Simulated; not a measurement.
# C5H6Cl2O2 at 2 levels of theory: results, times and hardware

C5H6Cl2O2 (SMILES CC(=O)OC=CC(Cl)Cl) has 15 atoms, and is taken here as neutral and with spin multiplicity 1. A run at the r²SCAN-D4/def2-SVP level (164 basis functions) took 2.6 s, on 4 threads of an Arm Neoverse V1. Every run below took under ten seconds.

Neighbour distances: C–Cl 1.77 to 1.80 Å, C–O 1.20 to 1.36 Å, C–C 1.33 to 1.50 Å, C–H 1.08 to 1.09 Å. Single points, computed with an electronic-structure code. Hardware for each run: 4 threads of an Arm Neoverse V1.
- r²SCAN-D4 (def2-SVP, 164 functions; no search from other starts): 2.6 s; energy −1264.18419 hartree
- HF (STO-3G, 59 functions): 0.30 s; energy −1247.31613 hartree

No ratio is drawn from the two times, since the runs differ in settings.

The r²SCAN-D4/def2-SVP run was launched with `dft run input.yaml --threads 4 --pin off --max-ram 7830MiB --events-out events.jsonl --progress --plain --runs-dir runs`.

Each time is the wall time of a single run on a host shared with other jobs, which makes it rough. The program was a development build of December 2026, and later builds may differ in speed. Unless noted, its times include a search for a lower state from other starts. The results hold for the settings shown, and need not be converged.
